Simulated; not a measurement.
# GePNH5: results and run times by method

GePNH5 (SMILES N[PH2][GeH]) has 8 atoms, and is taken here as neutral and with spin multiplicity 2. A run at the r²SCAN-D4/def2-SVP level (89 basis functions) took 1.4 s, on 2 threads of an Intel Xeon 6975P-C (Granite Rapids). Every run below took under ten seconds.

Neighbour distances include: Ge–P 2.30 Å, P–N 1.69 Å, Ge–H 1.63 Å, P–H 1.40 to 1.43 Å. Single points, computed with an electronic-structure code. Settings: unrestricted. Each one ran with 2 threads of an Intel Xeon 6975P-C (Granite Rapids).
- r²SCAN-D4 (def2-SVP, 89 functions; no search from other starts): 1.4 s; energy −2475.58929 hartree
- HF (STO-3G, 37 functions): 0.16 s; energy −2445.19275 hartree

No cost ratio is given, since the runs differ in settings.

The r²SCAN-D4/def2-SVP run was launched with `dft run input.yaml --threads 2 --pin off --max-ram 4350MiB --events-out events.jsonl --progress --plain --runs-dir runs`.

Each time is the wall time of a single run on a host shared with other jobs, which makes it rough. The times of the program are those of a development build of December 2026. Unless noted, its times include a search for a lower state from other starts. The results hold for the settings shown, and need not be converged.
